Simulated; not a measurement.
# The cost of calculations on TiFe3

The system is a crystal of composition TiFe3. A run at the r²SCAN level (4 atoms, 12×12×12 k mesh) took 58 s, on 1 thread of an Intel Xeon at 2.5 GHz (Skylake/Cascade Lake). Every run below took under a minute.

Cell: 4 atoms, space group Fm-3m, edges of 4.110 Å, angles of 60°, 12.27 Å³ per atom. Single points with forces and stress, computed with an electronic-structure code. Settings: a 12×12×12 k mesh; no spin polarisation. Hardware for each run: 1 thread of an Intel Xeon at 2.5 GHz (Skylake/Cascade Lake).

| Method | Basis | Gap (eV) | Pressure (GPa) | Wall time | Notes |
| --- | --- | --- | --- | --- | --- |
| PBE | PAW, 420 eV | none | −9.9 | 14 s |  |
| r²SCAN | PAW, 500 eV | none | −15.2 | 58 s | also fields on a grid |

No cost ratio is given, since the runs differ in settings.

The r²SCAN run was launched with `dft run input.yaml --threads 1 --pin off --max-ram 2560MiB --backend cpu --events-out ev --progress --plain --runs-dir out`.

Times are wall-clock times, each measured once on a shared host, where other jobs can slow it. The program was a development build of December 2026, and later builds may differ in speed. Results belong to these settings; their convergence is not shown here.
